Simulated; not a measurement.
What PBE and CCSDT(Q) cost for BSiNH

BSiNH has 4 atoms, and is taken here as neutral and with spin multiplicity 4, which need not be its ground state. A run at the CCSDT(Q)/cc-pVTZ level (108 basis functions) finished in 50 s, on one NVIDIA H100 GPU and 2 threads of an AMD EPYC 7R13 (Zen 3).

Neighbour distances: Si–N 1.77 Å, B–Si 2.00 Å, B–N 1.37 Å, N–H 1.01 Å. Single points, computed with an electronic-structure code.

Method         Basis                       Energy (hartree)  Correlation energy (hartree)  Dipole (D)  Wall time  Hardware                                            Notes
PBE            cc-pVTZ (108 functions)     −369.31451        –                             –           6.5 s      1 × NVIDIA H100 + 2 threads, AMD EPYC 7R13 (Zen 3)  unrestricted
r²SCAN         cc-pVTZ (108 functions)     −369.49655        –                             2.03        6.5 s      1 × NVIDIA H100 + 2 threads, AMD EPYC 7R13 (Zen 3)  unrestricted; also forces
HF             cc-pVTZ (108 functions)     −368.54488        –                             –           3.0 s      1 thread, AMD EPYC 7R13 (Zen 3)                     unrestricted
B3LYP          cc-pVTZ (108 functions)     −369.58059        –                             –           4.0 s      1 × NVIDIA H100 + 2 threads, AMD EPYC 7R13 (Zen 3)  unrestricted
PBE0           cc-pVTZ (108 functions)     −369.34329        –                             1.96        2.9 s      1 × NVIDIA H100 + 2 threads, AMD EPYC 7R13 (Zen 3)  unrestricted; also forces
ωB97M-V        cc-pVTZ (108 functions)     −369.50685        –                             1.87        4.8 s      1 × NVIDIA H100 + 2 threads, AMD EPYC 7R13 (Zen 3)  unrestricted; also forces
B2PLYP         cc-pVTZ (108 functions)     −369.37211        –                             –           6.0 s      1 × NVIDIA H100 + 2 threads, AMD EPYC 7R13 (Zen 3)  7 frozen orbitals; unrestricted
MP2            def2-SVP (51 functions)     −368.64668        −0.30521                      –           8.5 s      1 thread, AMD EPYC                                  no frozen orbitals; restricted open-shell
RPA@PBE        cc-pVTZ (108 functions)     −369.12405        −0.61350                      –           5.5 s      1 × NVIDIA H100 + 2 threads, AMD EPYC 7R13 (Zen 3)  7 frozen orbitals; unrestricted
MRCISD+Q(3,6)  6-31G (33 functions)        −368.63162        –                             –           5.5 s      1 thread, AMD EPYC                                  frozen core; restricted open-shell; density fitting
CCSD(T)        cc-pVTZ (108 functions)     −368.93714        −0.39225                      –           14 s       1 × NVIDIA H100 + 2 threads, AMD EPYC 7R13 (Zen 3)  7 frozen orbitals; unrestricted; also forces
CCSD(T)        def2-QZVPP (214 functions)  −368.97095        −0.41391                      –           52 s       4 threads, Arm Neoverse V1                          7 frozen orbitals; unrestricted
CCSDT(Q)       cc-pVTZ (108 functions)     −368.94021        −0.39532                      –           50 s       1 × NVIDIA H100 + 2 threads, AMD EPYC 7R13 (Zen 3)  7 frozen orbitals; unrestricted

No ratio to PBE/cc-pVTZ is drawn for the higher levels, because of different hardware or settings or searches for a lower state. CCSDT(Q)/cc-pVTZ lies 3.07 millihartree below CCSD(T)/cc-pVTZ.

The CCSDT(Q)/cc-pVTZ run was launched with:
    dft run in.yaml --threads 2 --pin off --events-out ev --progress --plain --max-ram 24576MiB --backend cuda --devices 0, --max-vram 18GiB

Times are wall-clock times, each measured once on a host shared with other jobs, which makes it rough. Other jobs may have used the GPU too. The times of the program are those of a development build of December 2026. Unless noted, its times include a search for a lower state from other starts. Results belong to these settings; their convergence is not shown here.
